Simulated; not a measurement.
# Timings for Cu4H4: PBE, CCSD(T) and more

Cu4H4 has 8 atoms, and is taken here with a charge of +1 and with spin multiplicity 2. A run at the CCSD(T)/def2-SVP level (144 basis functions) took 2.0 min, on 4 threads of an Arm Neoverse V2, building on an earlier run. Every run below took under five minutes.

Neighbour distances: Cu–Cu 2.32 to 3.25 Å, Cu–H 1.59 to 1.63 Å. Single points, run with an electronic-structure code. Settings: unrestricted; no search from other starts. Hardware for each run: 4 threads of an Arm Neoverse V2.

| Method | Basis | Energy (hartree) | Correlation energy (hartree) | Wall time | Notes |
| --- | --- | --- | --- | --- | --- |
| BLYP-D4 | def2-TZVP (204 functions) | −6564.70694 | – | 7.0 s | started from an earlier run |
| PBE-D4 | def2-TZVP (204 functions) | −6563.34418 | – | 6.0 s | started from an earlier run |
| r²SCAN-D4 | def2-TZVP (204 functions) | −6564.26862 | – | 15 s | started from an earlier run |
| HF | def2-TZVP (204 functions) | −6557.81058 | – | 12 s | started from an earlier run |
| B3LYP-D4 | 6-31G (116 functions) | −6563.23398 | – | 11 s |  |
| PBE0-D4 | def2-TZVP (204 functions) | −6563.30515 | – | 17 s | started from an earlier run |
| PBE-QIDH | def2-TZVP (204 functions) | −6562.13256 | – | 60 s | 36 frozen orbitals; started from an earlier run; also forces |
| MP2 | def2-TZVP (204 functions) | −6559.48684 | −1.67626 | 13 s | 36 frozen orbitals; started from an earlier run |
| RPA@PBE | def2-TZVP (204 functions) | −6559.89102 | −2.32017 | 15 s | 36 frozen orbitals; started from an earlier run |
| CCSD(T) | def2-SVP (144 functions) | −6558.14400 | −1.23189 | 2.0 min | 36 frozen orbitals; started from an earlier run |

No ratio to PBE-D4/def2-TZVP is drawn for the higher levels, because of different settings or a start from an earlier run. ⟨S²⟩ of the unrestricted determinant reaches 1.36, against 0.75 for a pure spin state. The T1 diagnostic reaches 0.058, so coupled cluster is less dependable here than usual.

The CCSD(T)/def2-SVP run was launched with `dft run in.yaml --threads 4 --pin off --events-out ev --progress --plain --max-ram 4787MiB`.

Each time is the wall time of a single run on a host shared with other jobs, which makes it rough. The times of the program are those of a development build of December 2026. Results belong to these settings; their convergence is not shown here.
